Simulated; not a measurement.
What PBE and CCSDT(Q) cost for NbH2O

NbH2O has 4 atoms, and is taken here as neutral and with spin multiplicity 6, which need not be its ground state. A run at the CCSDT(Q)/def2-TZVPP level (115 basis functions) needed 1.9 min, on one NVIDIA H100 GPU and 2 threads of an AMD EPYC 7R13 (Zen 3).

Neighbour distances: Nb–O 2.22 Å, O–H 0.97 Å. Single points, computed with an electronic-structure code. Settings: def2-TZVPP (115 functions); unrestricted; core potential.

Method    Energy (hartree)  Correlation energy (hartree)  Dipole (D)  Wall time  Hardware                                            Notes
PBE       −133.24634        –                             –           7.0 s      1 × NVIDIA H100 + 2 threads, AMD EPYC 7R13 (Zen 3)
r²SCAN    −133.30987        –                             3.29        14 s       1 × NVIDIA H100 + 2 threads, AMD EPYC 7R13 (Zen 3)  also forces
HF        −132.39893        –                             –           8.5 s      1 thread, AMD EPYC 7R13 (Zen 3)
B3LYP     −133.32889        –                             –           7.0 s      1 × NVIDIA H100 + 2 threads, AMD EPYC 7R13 (Zen 3)
BHLYP     −133.17298        –                             –           8.0 s      1 × NVIDIA H100 + 2 threads, AMD EPYC 7R13 (Zen 3)
PBE0      −133.22447        –                             3.17        4.2 s      1 × NVIDIA H100 + 2 threads, AMD EPYC 7R13 (Zen 3)  also forces
B2PLYP    −133.08425        –                             –           11 s       1 × NVIDIA H100 + 2 threads, AMD EPYC 7R13 (Zen 3)  5 frozen orbitals
RPA@PBE   −132.93785        −0.56419                      –           24 s       1 × NVIDIA H100 + 2 threads, AMD EPYC 7R13 (Zen 3)  5 frozen orbitals
CCSD(T)   −132.74682        −0.34788                      –           27 s       1 × NVIDIA H100 + 2 threads, AMD EPYC 7R13 (Zen 3)  5 frozen orbitals; also forces
CCSDT(Q)  −132.74781        −0.34887                      –           1.9 min    1 × NVIDIA H100 + 2 threads, AMD EPYC 7R13 (Zen 3)  5 frozen orbitals

No ratio to PBE is drawn for the higher levels, because of different settings or searches for a lower state. CCSDT(Q) lies 0.99 millihartree below CCSD(T).

The CCSDT(Q) run was launched with:
    dft run in.yaml --threads 2 --pin off --events-out ev --progress --plain --max-ram 24576MiB --backend cuda --devices 0, --max-vram 18GiB

Times are wall-clock times, each measured once on a host shared with other jobs, which makes it rough. Other jobs may have used the GPU too. The times of the program are those of a development build of December 2026. Unless noted, its times include a search for a lower state from other starts. The results hold for the settings shown, and need not be converged.
